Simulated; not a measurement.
# C2H7AlGeO: results and run times by method

C2H7AlGeO (SMILES [CH3][GeH]1[CH2][O][AlH]1) has 12 atoms, and is taken here as neutral and with spin multiplicity 1. A run at the CCSD(T)/def2-TZVPP level (281 basis functions) needed 6.8 min, on 4 threads of an Arm Neoverse V2. Every run below took under ten minutes.

Neighbour distances include: Al–Ge 2.45 Å, Ge–C 1.96 to 2.02 Å, Al–O 1.72 Å, C–O 1.43 Å. Single points, run with an electronic-structure code. Each one ran with 4 threads of an Arm Neoverse V2.

| Method | Basis | Energy (hartree) | Correlation energy (hartree) | HOMO–LUMO gap (eV) | Dipole (D) | Wall time | Notes |
| --- | --- | --- | --- | --- | --- | --- | --- |
| LDA | def2-TZVPP (281 functions) | −2469.66417 | – | 3.56 | – | 2.0 s |  |
| revPBE-D4 | def2-TZVPP (281 functions) | −2474.93484 | – | 3.68 | – | 3.3 s |  |
| B97M-V | def2-TZVPP (281 functions) | −2474.70626 | – | 3.99 | – | 15 s |  |
| r²SCAN-D4 | def2-TZVPP (281 functions) | −2475.05166 | – | 4.06 | 1.57 | 8.0 s | also forces |
| CAM-B3LYP-D4 | def2-TZVPP (281 functions) | −2475.23242 | – | 7.58 | – | 6.5 s |  |
| HSE06-D4 | def2-TZVPP (281 functions) | −2474.60931 | – | 4.63 | – | 6.0 s |  |
| PBE0-D4 | def2-TZVPP (281 functions) | −2474.62375 | – | 5.39 | – | 5.5 s |  |
| B2PLYP | def2-TZVPP (281 functions) | −2474.56071 | – | – | – | 9.5 s | 17 frozen orbitals |
| MP2 | def2-QZVPP (540 functions) | −2473.32600 | −1.22831 | – | – | 43 s | 17 frozen orbitals |
| RPA@PBE | def2-TZVPP (281 functions) | −2473.46376 | −1.49783 | – | – | 9.0 s | 17 frozen orbitals |
| CCSD(T) | def2-TZVPP (281 functions) | −2473.03420 | −0.99234 | – | – | 6.8 min | 17 frozen orbitals |

On like hardware and at like settings, B2PLYP/def2-TZVPP took about 4.9 times as long as LDA/def2-TZVPP, RPA@PBE/def2-TZVPP about 4.6 times and CCSD(T)/def2-TZVPP about 210 times. No ratio to LDA/def2-TZVPP is drawn for r²SCAN-D4/def2-TZVPP or MP2/def2-QZVPP, since the runs differ in settings.

The CCSD(T)/def2-TZVPP run was launched with `dft run in.yaml --threads 4 --pin off --events-out ev --progress --plain --max-ram 10444MiB`.

Each time is the wall time of a single run on a shared host, where other jobs can slow it. The times of the program are those of a development build of December 2026. Unless noted, its times include a search for a lower state from other starts. The results hold for the settings shown, and need not be converged.
